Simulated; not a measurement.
# How long does r²SCAN take for C6H4FNS?

C6H4FNS (SMILES CC#Cc1sncc1F) has 13 atoms, and is taken here as neutral and with spin multiplicity 1. A run at the r²SCAN-D4/def2-SVP level (150 basis functions) finished in 1.8 s, on 4 threads of an Arm Neoverse V2. Every run below took under ten seconds.

Neighbour distances include: N–S 1.63 Å, C–S 1.73 Å, C–F 1.34 Å, C–N 1.31 Å. Single points, run with an electronic-structure code. Hardware for each run: 4 threads of an Arm Neoverse V2.
- r²SCAN-D4 (def2-SVP, 150 functions; no search from other starts): 1.8 s; energy −783.10292 hartree
- HF (STO-3G, 53 functions): 0.20 s; energy −771.61027 hartree

No cost ratio is given, since the runs differ in settings.

The r²SCAN-D4/def2-SVP run was launched with `dft run input.yaml --threads 4 --pin off --max-ram 7830MiB --events-out events.jsonl --progress --plain --runs-dir runs`.

Times are wall-clock times, each measured once on a shared host, where other jobs can slow it. The times of the program are those of a development build of December 2026. Unless noted, its times include a search for a lower state from other starts. Results belong to these settings; their convergence is not shown here.
